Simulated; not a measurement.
# How long does r²SCAN take for Sc2PtS4?

The system is a crystal of composition Sc2PtS4. A run at the r²SCAN level (7 atoms, 10×10×6 k mesh) finished in 2.1 min, on 1 thread of an Arm Neoverse V2. Every run below took under five minutes.

Starting cell: 7 atoms, space group C2/m, edges of 7.031, 7.031 and 6.300 Å, angles of 115.1°, 115.1° and 30.1°, 20.03 Å³ per atom. Relaxation of cell and atoms, run with an electronic-structure code. Settings: plane waves to 420 eV with PAW; a 3×3×2 k mesh; no spin polarisation. PBE took 27 s on 1 thread of an Arm Neoverse V2. Result: relaxed volume 19.56 Å³/atom, no gap.

Another cell: 7 atoms, space group C2/m, edges of 6.802, 6.802 and 6.356 Å, angles of 117.2°, 117.2° and 31.9°, 19.55 Å³ per atom. Single point with forces and stress, run with an electronic-structure code. Settings: plane waves to 500 eV with PAW; a 10×10×6 k mesh; no spin polarisation. r²SCAN took 2.1 min on 1 thread of an Arm Neoverse V2. Result: no gap, pressure −1.0 GPa, largest force 0.102 eV/Å.

The r²SCAN run was launched with `dft run input.yaml --threads 1 --pin off --max-ram 2560MiB --backend cpu --events-out ev --progress --plain --runs-dir out`.

Each time is the wall time of a single run on a host shared with other jobs, which makes it rough. The times of the program are those of a development build of December 2026. The 3×3×2 mesh is coarse, and a denser one would cost more. Results belong to these settings; their convergence is not shown here.
